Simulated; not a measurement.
# Timings for W2F2: PBE, PBE0 and more

W2F2 has 4 atoms, and is taken here as neutral and with spin multiplicity 1. A run at the PBE0-D4/def2-TZVP level (142 basis functions) took 3.2 s, on 4 threads of an Intel Xeon at 2.5 GHz, building on an earlier run.

Neighbour distances: W–W 2.22 Å, W–F 1.82 to 1.85 Å. Single points, computed with an electronic-structure code. Settings: def2-TZVP (142 functions); no search from other starts; core potential; started from an earlier run. Each run used 4 threads of an Intel Xeon at 2.5 GHz.
- PBE-D4: 2.0 s; energy −333.83022 hartree, HOMO–LUMO gap 0.37 eV
- r²SCAN-D4: 4.1 s; energy −333.89031 hartree, HOMO–LUMO gap 0.60 eV
- PBE0-D4: 3.2 s; energy −333.67115 hartree, HOMO–LUMO gap 1.87 eV

No ratio to PBE-D4 is drawn for r²SCAN-D4 or PBE0-D4, because of a start from an earlier run.

The PBE0-D4 run was launched with `dft run in.yaml --threads 4 --pin off --events-out ev --progress --plain --max-ram 3916MiB`.

Each time is the wall time of a single run on a host shared with other jobs, which makes it rough. The program was a development build of December 2026, and later builds may differ in speed. The results hold for the settings shown, and need not be converged.
